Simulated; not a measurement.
# CH5B2N at 6 levels of theory: results, times and hardware

CH5B2N (SMILES BC(B)=N) has 9 atoms, and is taken here as neutral and with spin multiplicity 1. A run at the CCSD(T)/def2-TZVPP level (194 basis functions) took 50 s, on 2 threads of an Arm Neoverse V2. Every run below took under a minute.

Neighbour distances: C–N 1.27 Å, B–C 1.49 to 1.57 Å, N–H 1.05 Å, B–H 1.19 Å. Single points, run with an electronic-structure code. Settings: def2-TZVPP (194 functions). Each run used 2 threads of an Arm Neoverse V2.
- PBE-D4: 1.9 s; energy −145.32932 hartree
- r²SCAN-D4: 3.9 s; energy −145.43990 hartree
- B3LYP-D4: 2.7 s; energy −145.55545 hartree
- PBE0-D4: 2.5 s; energy −145.34351 hartree, HOMO–LUMO gap 5.84 eV
- ωB97M-V: 8.0 s; energy −145.45626 hartree
- CCSD(T) (4 frozen orbitals): 50 s; energy −145.19121 hartree, correlation energy −0.63394 hartree

On like hardware and at like settings, r²SCAN-D4 took about 2.1 times as long as PBE-D4, ωB97M-V about 4.3 times and CCSD(T) about 27 times.

The CCSD(T) run was launched with `dft run in.yaml --threads 2 --pin off --events-out ev --progress --plain --max-ram 4352MiB`.

Each time is the wall time of a single run on a shared host, where other jobs can slow it. The times of the program are those of a development build of December 2026. Unless noted, its times include a search for a lower state from other starts. Results belong to these settings; their convergence is not shown here.
